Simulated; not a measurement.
How long does r²SCAN take for SiPNH2?

SiPNH2 (SMILES NP=[Si]) has 5 atoms, and is taken here as neutral and with spin multiplicity 1. A run at the r²SCAN-D4/def2-SVP level (60 basis functions) needed 2.9 s, on 1 thread of an Intel Xeon at 2.5 GHz (Skylake/Cascade Lake).

Neighbour distances: Si–P 2.13 Å, P–N 1.78 Å, N–H 1.01 Å. Single points, run with an electronic-structure code. Each run used 1 thread of an Intel Xeon at 2.5 GHz (Skylake/Cascade Lake).

Method     Basis                    Energy (hartree)  Wall time  Notes
r²SCAN-D4  def2-SVP (60 functions)  −686.40808        2.9 s      no search from other starts
HF         STO-3G (25 functions)    −677.29236        0.73 s

No cost ratio is given, since the runs differ in settings.

The r²SCAN-D4/def2-SVP run was launched with:
    dft run input.yaml --threads 1 --pin off --max-ram 2610MiB --events-out events.jsonl --progress --plain --runs-dir runs

Times are wall-clock times, each measured once on a shared host, where other jobs can slow it. The program was a development build of December 2026, and later builds may differ in speed. Unless noted, its times include a search for a lower state from other starts. Results belong to these settings; their convergence is not shown here.
